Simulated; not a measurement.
# Ga10P10H28 at 2 levels of theory: results, times and hardware

Ga10P10H28 has 48 atoms, and is taken here as neutral and with spin multiplicity 3, which need not be its ground state. A run at the PBE0-D4/def2-SVP level (640 basis functions) needed 45 s, on one NVIDIA H100 GPU and 5 threads of an AMD EPYC 7R13 (Zen 3).

Neighbour distances: Ga–P 2.34 to 2.45 Å, Ga–H 1.57 to 1.59 Å, P–H 1.43 Å. Single points, run with an electronic-structure code. Settings: def2-SVP (640 functions); unrestricted; no search from other starts; density fitting. Hardware for each run: one NVIDIA H100 GPU and 5 threads of an AMD EPYC 7R13 (Zen 3).
- PBE-D4 (started from an earlier run): 34 s; energy −22671.25341 hartree
- PBE0-D4: 45 s; energy −22671.97704 hartree

No ratio is drawn from the two times, since the runs differ in settings.

The PBE0-D4 run was launched with `dft run in.yaml --threads 5 --pin off --events-out ev --progress --plain --max-ram 66560MiB --backend cuda --devices 0, --max-vram 37GiB`.

Times are wall-clock times, each measured once on a host shared with other jobs, which makes it rough. Other jobs may have used the GPU too. The times of the program are those of a development build of December 2026. Results belong to these settings; their convergence is not shown here.
